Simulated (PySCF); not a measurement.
# The cost of calculations on C3H7O4S

C3H7O4S (SMILES CS(=O)(=O)CC([O-])O) has 15 atoms, and is taken here with a charge of −1 and with spin multiplicity 1. An NMR calculation at the PBE0/pcSseg-1 level (178 basis functions) needed 20 s in PySCF, on 1 thread of an Arm Neoverse V1. Every run below took under a minute.

Neighbour distances include: S–O 1.48 Å, C–S 1.78 Å, C–O 1.30 to 1.45 Å, C–C 1.59 Å. NMR calculation, computed with PySCF 2.14.0 (with in-house routines). Settings: pcSseg-1 (178 functions); density fitting. PBE0 took 20 s on 1 thread of an Arm Neoverse V1. Result: mean C shielding 112.0 ppm, mean H shielding 27.74 ppm, HOMO–LUMO gap 6.17 eV.

The geometry is the same as above. Single point, computed with PySCF 2.14.0 (with in-house routines). Settings: ma-def2-SVP (183 functions); density fitting. ωB97X-D3(BJ) took 12 s on 1 thread of an Arm Neoverse V1. Result: energy −817.31178 hartree, HOMO–LUMO gap 8.88 eV.

Each time is the wall time of a single run on a host shared with other jobs, which makes it rough. Results belong to these settings; their convergence is not shown here.
